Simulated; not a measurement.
# The cost of calculations on WN

WN has 2 atoms, and is taken here as neutral and with spin multiplicity 4, which need not be its ground state. A run at the CCSD(T)/def2-QZVPP level (138 basis functions) finished in 15 s, on one NVIDIA H100 GPU and 2 threads of an AMD EPYC 7R13 (Zen 3). Every run below took under a minute.

Neighbour distances: W–N 1.65 Å. Single points, run with an electronic-structure code. Settings: unrestricted; core potential.

| Method | Basis | Energy (hartree) | Correlation energy (hartree) | Wall time | Hardware | Notes |
| --- | --- | --- | --- | --- | --- | --- |
| LDA | def2-SVP (46 functions) | −121.13252 | – | 0.36 s | 1 thread, Intel Xeon 6975P-C (Granite Rapids) |  |
| PBE | def2-SVP (46 functions) | −121.68064 | – | 0.75 s | 1 thread, Intel Xeon 6975P-C (Granite Rapids) |  |
| r²SCAN | def2-SVP (46 functions) | −121.70256 | – | 1.6 s | 1 thread, Intel Xeon 6975P-C (Granite Rapids) |  |
| HF | def2-SVP (46 functions) | −120.71850 | – | 0.99 s | 1 thread, Intel Xeon 6975P-C (Granite Rapids) |  |
| B3LYP | def2-SVP (46 functions) | −121.71139 | – | 1.0 s | 1 thread, Intel Xeon 6975P-C (Granite Rapids) |  |
| HSE06 | def2-SVP (46 functions) | −121.61516 | – | 1.1 s | 1 thread, Intel Xeon 6975P-C (Granite Rapids) |  |
| PBE0 | def2-SVP (46 functions) | −121.61754 | – | 1.1 s | 1 thread, Intel Xeon 6975P-C (Granite Rapids) |  |
| B2PLYP | def2-SVP (46 functions) | −121.44476 | – | 3.0 s | 1 thread, Intel Xeon 6975P-C (Granite Rapids) | 5 frozen orbitals |
| RPA@PBE | def2-SVP (46 functions) | −121.14114 | −0.46390 | 1.1 s | 1 thread, Intel Xeon 6975P-C (Granite Rapids) | 5 frozen orbitals |
| CCSD(T) | def2-SVP (46 functions) | −121.02627 | −0.30777 | 3.6 s | 1 thread, Intel Xeon 6975P-C (Granite Rapids) | 5 frozen orbitals |
| CCSD(T) | def2-QZVPP (138 functions) | −121.19190 | −0.38928 | 15 s | 1 × NVIDIA H100 + 2 threads, AMD EPYC 7R13 (Zen 3) | 5 frozen orbitals |
| CCSDT(Q) | def2-SVP (46 functions) | −121.03105 | −0.31254 | 27 s | 1 thread, Intel Xeon 6975P-C (Granite Rapids) | 5 frozen orbitals |

No ratio to PBE/def2-SVP is drawn for the higher levels, because of different hardware or settings or searches for a lower state. ⟨S²⟩ of the unrestricted determinant reaches 4.43, against 3.75 for a pure spin state. CCSDT(Q)/def2-SVP lies 4.78 millihartree below CCSD(T)/def2-SVP. The T1 diagnostic reaches 0.083, so coupled cluster is less dependable here than usual.

The CCSD(T)/def2-QZVPP run was launched with `dft run in.yaml --threads 2 --pin off --events-out ev --progress --plain --max-ram 15360MiB --backend cuda --devices 0, --max-vram 18GiB`.

Times are wall-clock times, each measured once on a host shared with other jobs, which makes it rough. Other jobs may have used the GPU too. The program was a development build of December 2026, and later builds may differ in speed. Unless noted, its times include a search for a lower state from other starts. Results belong to these settings; their convergence is not shown here.
